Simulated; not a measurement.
# How long does CCSDT(Q) take for RuCl?

RuCl has 2 atoms, and is taken here as neutral and with spin multiplicity 6, which need not be its ground state. A run at the CCSDT(Q)/def2-SVP level (49 basis functions) finished in 49 s, on 1 thread of an Arm Neoverse V2. Every run below took under a minute.

Neighbour distances: Ru–Cl 2.28 Å. Single points, run with an electronic-structure code. Settings: core potential.

| Method | Basis | Energy (hartree) | Correlation energy (hartree) | Dipole (D) | Wall time | Hardware | Notes |
| --- | --- | --- | --- | --- | --- | --- | --- |
| PBE | def2-SVP (49 functions) | −554.70562 | – | – | 8.5 s | 1 thread, Arm Neoverse V2 | unrestricted |
| revPBE | def2-SVP (49 functions) | −554.85039 | – | – | 6.5 s | 1 thread, Arm Neoverse V2 | unrestricted |
| r²SCAN | def2-SVP (49 functions) | −554.89537 | – | 1.04 | 16 s | 1 thread, Arm Neoverse V2 | unrestricted; also forces |
| HF | def2-SVP (49 functions) | −553.50819 | – | – | 1.4 s | 1 thread, Arm Neoverse V2 | unrestricted |
| B3LYP | def2-SVP (49 functions) | −554.92058 | – | – | 2.6 s | 1 thread, Arm Neoverse V2 | unrestricted |
| HSE06 | def2-SVP (49 functions) | −554.70811 | – | – | 3.0 s | 1 thread, Arm Neoverse V2 | unrestricted |
| ωB97M-V | def2-SVP (49 functions) | −554.76275 | – | 1.22 | 17 s | 1 thread, Arm Neoverse V2 | unrestricted; also forces |
| B2PLYP | def2-SVP (49 functions) | −554.52219 | – | – | 5.5 s | 1 thread, Arm Neoverse V2 | 9 frozen orbitals; unrestricted |
| RPA@PBE | def2-SVP (49 functions) | −553.89470 | −0.44112 | – | 10 s | 1 thread, Arm Neoverse V2 | 9 frozen orbitals; unrestricted |
| SC-NEVPT2(5,7) | def2-SVP (49 functions) | −553.74109 | – | – | 6.5 s | 1 thread, Arm Neoverse V2 | frozen core; restricted open-shell; density fitting |
| CCSD(T) | def2-SVP (49 functions) | −553.77582 | −0.26763 | – | 13 s | 1 thread, Arm Neoverse V2 | 9 frozen orbitals; unrestricted; also forces |
| CCSD(T) | def2-TZVPP (98 functions) | −554.08566 | −0.39289 | – | 25 s | 1 × NVIDIA H100 + 2 threads, AMD EPYC 7R13 (Zen 3) | 9 frozen orbitals; unrestricted |
| CCSDT(Q) | def2-SVP (49 functions) | −553.77741 | −0.26921 | – | 49 s | 1 thread, Arm Neoverse V2 | 9 frozen orbitals; unrestricted |

No ratio to PBE/def2-SVP is drawn for the higher levels, because of different hardware or settings or searches for a lower state. CCSDT(Q)/def2-SVP lies 1.59 millihartree below CCSD(T)/def2-SVP. A busy host probably lengthened the run of CCSD(T)/def2-TZVPP.

The CCSDT(Q)/def2-SVP run was launched with `dft run in.yaml --threads 1 --pin off --events-out ev --progress --plain --max-ram 2393MiB`.

Times are wall-clock times, each measured once on a host shared with other jobs, which makes it rough. Other jobs may have used the GPU too. The times of the program are those of a development build of December 2026. Unless noted, its times include a search for a lower state from other starts. The results hold for the settings shown, and need not be converged.
